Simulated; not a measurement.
# TiSe2 at 3 levels of theory: results, times and hardware

The system is a crystal of composition TiSe2. A run at the HSE06 level (6 atoms, 6×6×2 k mesh) needed 54 s, on 4 threads of an Arm Neoverse V2. Every run below took under a minute.

Cell: 6 atoms, space group P6_3/mmc, edges of 3.489, 3.489 and 12.714 Å, angles of 90°, 90° and 120°, 22.34 Å³ per atom. Single points with forces and stress, computed with an electronic-structure code. Settings: no spin polarisation.

| Method | Basis | k mesh | Gap (eV) | Pressure (GPa) | Largest force (eV/Å) | Wall time | Hardware | Notes |
| --- | --- | --- | --- | --- | --- | --- | --- | --- |
| PBE | PAW, 420 eV | 12×12×2 | none | 1.6 | 0.151 | 8.4 s | 2 threads, Arm Neoverse V1 | also bands on a path |
| r²SCAN | PAW, 500 eV | 6×6×2 | none | 1.1 | 0.039 | 3.8 s | 4 threads, Arm Neoverse V2 |  |
| HSE06 | PAW, 420 eV | 6×6×2 | 0.31 | 0.1 | 0.231 | 54 s | 4 threads, Arm Neoverse V2 |  |

No ratio to PBE is drawn for r²SCAN or HSE06, since the runs differ in hardware and settings.

The HSE06 run was launched with `dft run input.yaml --threads 4 --pin off --max-ram 4608MiB --backend cpu --events-out ev --progress --plain --runs-dir out`.

Times are wall-clock times, each measured once on a shared host, where other jobs can slow it. The times of the program are those of a development build of December 2026. Gaps are read on the k mesh, which can miss the band edges. The results hold for the settings shown, and need not be converged.
